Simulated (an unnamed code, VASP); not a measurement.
# Fe3Sb2: results and run times by method

The system is a crystal of composition Fe3Sb2. A relaxation of cell and atoms at the r²SCAN level (5 atoms, 12×12×6 k mesh) finished in 18 min in the unnamed code, on 1 thread of an Arm Neoverse V2.

Starting cell: 5 atoms, space group P-3m1, edges of 3.836, 3.836 and 7.431 Å, angles of 90°, 90° and 120°, 18.94 Å³ per atom. Relaxation of cell and atoms, run with the unnamed code. Further output: populations. Settings: plane waves to 500 eV with PAW; a 12×12×6 k mesh; spin-polarised. r²SCAN took 18 min on 1 thread of an Arm Neoverse V2. Result: relaxed volume 19.03 Å³/atom, no gap, net moment 8.84 μB.

Another cell: 5 atoms, space group P-3m1, edges of 3.724, 3.724 and 7.579 Å, angles of 90°, 90° and 120°, 18.21 Å³ per atom. Single point with forces, stress and populations, computed with VASP 6.6.1. Settings: plane waves to 600 eV with PAW (Fe, Sb); a 6×6×4 k mesh; spin-polarised; PBE. Result: no gap, pressure −0.1 GPa, largest force 0.023 eV/Å, net moment 7.38 μB.

The r²SCAN run was launched with `dft run input.yaml --threads 1 --pin off --max-ram 2560MiB --backend cpu --events-out ev --progress --plain --runs-dir out`.

Each time is the wall time of a single run on a host shared with other jobs, which makes it rough. The unnamed code was a development build of December 2026, and later builds may differ in speed. With spin, its times can include a search for a lower state. Some runs may not have reached the lowest state. Results belong to these settings; their convergence is not shown here.
